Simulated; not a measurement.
What PBE and r²SCAN cost for Cs2TlGaF6

The system is a crystal of composition Cs2TlGaF6. A run at the r²SCAN level (10 atoms, 6×6×6 k mesh) needed 12 s, on 2 threads of an Arm Neoverse V2. Every run below took under a minute.

Cell: 10 atoms, space group Fm-3m, edges of 6.476 Å, angles of 60°, 19.20 Å³ per atom. Single points with forces, stress and bands on a path, run with an electronic-structure code. Settings: a 6×6×6 k mesh; no spin polarisation. Each run used 2 threads of an Arm Neoverse V2.

Method  Basis        Gap (eV)  Pressure (GPa)  Largest force (eV/Å)  Wall time
PBE     PAW, 420 eV  4.88      3.1             0.390                 5.4 s
r²SCAN  PAW, 500 eV  5.43      0.0             0.002                 12 s

No ratio is drawn from the two times, since the runs differ in settings.

The r²SCAN run was launched with:
    dft run input.yaml --threads 2 --pin off --max-ram 3686MiB --backend cpu --events-out ev --progress --plain --runs-dir out

Each time is the wall time of a single run on a shared host, where other jobs can slow it. The program was a development build of December 2026, and later builds may differ in speed. Gaps are read on the k mesh, which can miss the band edges. Results belong to these settings; their convergence is not shown here.
